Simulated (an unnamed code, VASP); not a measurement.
# CsCoCl3 at 2 levels of theory: results, times and hardware

The system is a crystal of composition CsCoCl3. A relaxation of cell and atoms at the r²SCAN level (5 atoms, 8×8×8 k mesh) needed 9.5 min in the unnamed code, on 1 thread of an AMD EPYC 7571.

Starting cell: 5 atoms, space group Pm-3m, edges of 5.165 Å, angles of 90°, 27.55 Å³ per atom. Relaxation of cell and atoms, computed with the unnamed code. Further output: populations. Settings: plane waves to 500 eV with PAW; an 8×8×8 k mesh; spin-polarised. r²SCAN took 9.5 min on 1 thread of an AMD EPYC 7571. Result: relaxed volume 24.60 Å³/atom, no gap, net moment 3.00 μB.

Starting cell: 5 atoms, space group Pm-3m, edges of 4.998 Å, angles of 90°, 24.97 Å³ per atom. Relaxation of cell and atoms, run with VASP 6.6.1. Further output: populations. Settings: plane waves to 600 eV with PAW (Cl, Co, Cs_sv); a 4×4×4 k mesh; spin-polarised; LDA+U (U = 1 eV on Co). Result: relaxed volume 21.85 Å³/atom, no gap, net moment 2.61 μB.

The r²SCAN run was launched with `dft run input.yaml --threads 1 --pin off --max-ram 2560MiB --backend cpu --events-out ev --progress --plain --runs-dir out`.

Each time is the wall time of a single run on a shared host, where other jobs can slow it. The unnamed code was a development build of December 2026, and later builds may differ in speed. With spin, its times can include a search for a lower state. Some runs may not have reached the lowest state. Results belong to these settings; their convergence is not shown here.
